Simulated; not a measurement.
# What B3LYP and PBE0 cost for BNH4SCl2

BNH4SCl2 has 9 atoms, and is taken here as neutral and with spin multiplicity 1. A geometry optimisation at the PBE0-D4/def2-SVP level (102 basis functions) needed 54 s, on 2 threads of an Arm Neoverse V2. Every run below took under a minute.

Neighbour distances at the start: B–Cl 1.75 Å, B–S 1.86 Å, S–H 1.35 Å, N–H 1.02 to 1.04 Å. No bond of normal length joins BHSCl2 and NH3, which come within 2.61 Å. Geometry optimisation, run with an electronic-structure code. Settings: def2-SVP (102 functions). PBE0-D4 took 54 s on 2 threads of an Arm Neoverse V2. Result: energy −1399.74372 hartree, dipole 6.43 D.

Neighbour distances at the start: B–Cl 1.76 Å, B–S 1.86 Å, S–H 1.35 Å, N–H 1.02 to 1.04 Å. No bond of normal length joins BHSCl2 and NH3, which come within 2.61 Å. Geometry optimisation, run with an electronic-structure code. Settings: def2-SVP (102 functions). B3LYP-D4 took 22 s on 2 threads of an Intel Xeon 6975P-C (Granite Rapids). Result: energy −1400.32936 hartree, dipole 6.33 D.

The PBE0-D4 run was launched with `dft run input.yaml --threads 2 --pin off --max-ram 3072MiB --backend cpu --events-out ev --progress --plain --runs-dir out`.

Times are wall-clock times, each measured once on a host shared with other jobs, which makes it rough. The program was a development build of December 2026, and later builds may differ in speed. Unless noted, its times include a search for a lower state from other starts. The results hold for the settings shown, and need not be converged.
